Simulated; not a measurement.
How long does HSE06 take for Ge8Se8?

The system is a slab of composition Ge8Se8. A run at the HSE06 level (16 atoms, 2×4×1 k mesh) took 16 min, on 4 threads of an Intel Xeon at 2.6 GHz (Ice Lake).

Starting cell: 16 atoms, edges of 3.892, 4.394 and 58.159 Å, angles of 90°. Relaxations of the atoms and part of the cell, run with an electronic-structure code. Settings: a 10×8×1 k mesh; no spin polarisation. Each one ran with 8 threads of an Intel Xeon Platinum 8259CL (Cascade Lake).

Method         Basis                         Gap (eV)  Wall time
PBE            PAW (an earlier set), 420 eV  1.06      8.7 min
PBEsol         PAW (an earlier set), 420 eV  0.61      9.1 min
r²SCAN-D3(BJ)  PAW (an earlier set), 500 eV  1.28      16 min

No ratio to PBE is drawn for r²SCAN-D3(BJ), since the runs differ in settings.

Another structure of this composition: 16 atoms, edges of 10.801, 3.863 and 22.740 Å, angles of 90°. Single point, run with an electronic-structure code. Settings: plane waves to 420 eV with PAW (an earlier set); a 2×4×1 k mesh; no spin polarisation. HSE06 took 16 min on 4 threads of an Intel Xeon at 2.6 GHz (Ice Lake). Result: gap 0.79 eV.

The HSE06 run was launched with:
    dft run input.yaml --threads 4 --pin off --max-ram 6144MiB --backend cpu --events-out ev --progress --plain --runs-dir out

Each time is the wall time of a single run on a host shared with other jobs, which makes it rough. The times of the program are those of a development build of December 2026. Gaps lie between the cell's highest filled and lowest empty level on the k mesh. Results belong to these settings; their convergence is not shown here.
